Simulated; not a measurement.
# The cost of calculations on C5H7Br

C5H7Br (SMILES CC=CC=CBr) has 13 atoms, and is taken here as neutral and with spin multiplicity 1. A run at the CCSD(T)/def2-SVP level (137 basis functions) needed 50 s, on 2 threads of an Arm Neoverse V1.

Neighbour distances: C–Br 1.89 Å, C–C 1.35 to 1.49 Å, C–H 1.10 to 1.11 Å. Single points, computed with an electronic-structure code. Hardware for each run: 2 threads of an Arm Neoverse V1.

| Method | Basis | Energy (hartree) | Correlation energy (hartree) | Wall time | Notes |
| --- | --- | --- | --- | --- | --- |
| MP2 | def2-TZVPP (301 functions) | −2766.95742 | −1.09551 | 16 s | 14 frozen orbitals |
| CCSD(T) | def2-SVP (137 functions) | −2766.32605 | −0.99206 | 50 s | 14 frozen orbitals |

No cost ratio is given, since the runs differ in settings.

Another geometry was used too. Neighbour distances: C–Br 1.89 Å, C–C 1.33 to 1.49 Å, C–H 1.08 to 1.09 Å. Single point, computed with an electronic-structure code. Settings: def2-SVP (137 functions); no search from other starts. r²SCAN-D4 took 3.0 s on 2 threads of an Arm Neoverse V1. Result: energy −2768.28010 hartree, HOMO–LUMO gap 3.96 eV.

The CCSD(T)/def2-SVP run was launched with `dft run input.yaml --threads 2 --pin off --max-ram 5220MiB --events-out events.jsonl --progress --plain --runs-dir runs`.

Each time is the wall time of a single run on a host shared with other jobs, which makes it rough. The times of the program are those of a development build of December 2026. Unless noted, its times include a search for a lower state from other starts. The results hold for the settings shown, and need not be converged.
